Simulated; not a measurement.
# Timings for C6H7F3: r²SCAN, CCSD(T) and more

C6H7F3 (SMILES C=C1CCC1C(F)(F)F) has 16 atoms, and is taken here as neutral and with spin multiplicity 1. A run at the CCSD(T)/def2-SVP level (161 basis functions) took 64 s, on 4 threads of an Arm Neoverse V2. Every run below took under five minutes.

Neighbour distances: C–F 1.34 Å, C–C 1.33 to 1.55 Å, C–H 1.09 to 1.10 Å. Single points, run with an electronic-structure code. Each run used 4 threads of an Arm Neoverse V2.
- PBE0 (def2-SVPD, 245 functions; also forces): 6.6 s; energy −531.42701 hartree, HOMO–LUMO gap 7.25 eV, dipole 2.53 D
- MP2 (def2-TZVPP, 377 functions; 9 frozen orbitals): 11 s; energy −531.50291 hartree, correlation energy −1.71651 hartree
- CCSD(T) (def2-SVP, 161 functions; 9 frozen orbitals): 64 s; energy −530.61266 hartree, correlation energy −1.45183 hartree

No ratio to PBE0/def2-SVPD is drawn for MP2/def2-TZVPP or CCSD(T)/def2-SVP, since the runs differ in settings.

Another geometry was used too. Neighbour distances: C–F 1.34 to 1.35 Å, C–C 1.31 to 1.54 Å, C–H 1.08 to 1.09 Å. Single point, run with an electronic-structure code. Settings: def2-SVP (161 functions); no search from other starts. r²SCAN-D4 took 1.9 s on 4 threads of an Arm Neoverse V2. Result: energy −531.68506 hartree.

The CCSD(T)/def2-SVP run was launched with `dft run input.yaml --threads 4 --pin off --max-ram 7830MiB --events-out events.jsonl --progress --plain --runs-dir runs`.

Each time is the wall time of a single run on a host shared with other jobs, which makes it rough. The program was a development build of December 2026, and later builds may differ in speed. Unless noted, its times include a search for a lower state from other starts. Results belong to these settings; their convergence is not shown here.
